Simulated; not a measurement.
# Timings for C6H15BrSn: PBE, MP2 and more

C6H15BrSn has 23 atoms, and is taken here as neutral and with spin multiplicity 1. A run at the MP2/def2-SVP level (217 basis functions) needed 3.6 s, on 4 threads of an Intel Xeon 6975P-C (Granite Rapids), building on an earlier run. Every run below took under a minute.

Neighbour distances: Sn–Br 2.56 Å, Sn–C 2.19 Å, C–C 1.53 Å, C–H 1.11 Å. Single points, computed with an electronic-structure code. Settings: no search from other starts; core potential; started from an earlier run. Each run used 4 threads of an Intel Xeon 6975P-C (Granite Rapids).
- PBE-D4 (def2-TZVP, 374 functions): 3.9 s; energy −3025.54849 hartree, HOMO–LUMO gap 4.99 eV
- B97M-V (def2-TZVP, 374 functions): 14 s; energy −3025.80439 hartree, HOMO–LUMO gap 5.61 eV
- r²SCAN-D4 (def2-TZVP, 374 functions; also forces): 8.0 s; energy −3026.18315 hartree, HOMO–LUMO gap 5.51 eV, dipole 3.53 D
- PBE0-D4 (def2-TZVP, 374 functions): 8.0 s; energy −3025.69263 hartree, HOMO–LUMO gap 7.05 eV
- r²SCANh-D4 (def2-TZVP, 374 functions): 10 s; energy −3026.16379 hartree, HOMO–LUMO gap 6.25 eV
- MP2 (def2-SVP, 217 functions; 19 frozen orbitals): 3.6 s; energy −3022.48261 hartree, correlation energy −1.22064 hartree

No ratio to PBE-D4/def2-TZVP is drawn for the higher levels, because of different settings or a start from an earlier run.

The MP2/def2-SVP run was launched with `dft run in.yaml --threads 4 --pin off --events-out ev --progress --plain --max-ram 6963MiB`.

Times are wall-clock times, each measured once on a shared host, where other jobs can slow it. The times of the program are those of a development build of December 2026. The results hold for the settings shown, and need not be converged.
